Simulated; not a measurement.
# Timings for C4H7: HF and r²SCAN

C4H7 (SMILES [CH2][CH2].[CH][CH2]) has 11 atoms, and is taken here as neutral and with spin multiplicity 2. A run at the r²SCAN-D4/def2-SVP level (91 basis functions) needed 6.3 s, on 2 threads of an AMD EPYC (Zen 3).

Neighbour distances: C–C 1.29 to 1.32 Å, C–H 1.07 to 1.09 Å. No bond of normal length joins C2H3 and C2H4, which come within 2.88 Å. Single points, computed with an electronic-structure code. Settings: unrestricted. Hardware for each run: 2 threads of an AMD EPYC (Zen 3).

| Method | Basis | Energy (hartree) | Wall time | Notes |
| --- | --- | --- | --- | --- |
| r²SCAN-D4 | def2-SVP (91 functions) | −156.26307 | 6.3 s | no search from other starts |
| HF | STO-3G (27 functions) | −153.50576 | 1.7 s |  |

No ratio is drawn from the two times, since the runs differ in settings. ⟨S²⟩ of the unrestricted determinant reaches 1.32, against 0.75 for a pure spin state.

The r²SCAN-D4/def2-SVP run was launched with `dft run input.yaml --threads 2 --pin off --max-ram 4350MiB --events-out events.jsonl --progress --plain --runs-dir runs`.

Each time is the wall time of a single run on a shared host, where other jobs can slow it. The program was a development build of December 2026, and later builds may differ in speed. Unless noted, its times include a search for a lower state from other starts. The results hold for the settings shown, and need not be converged.
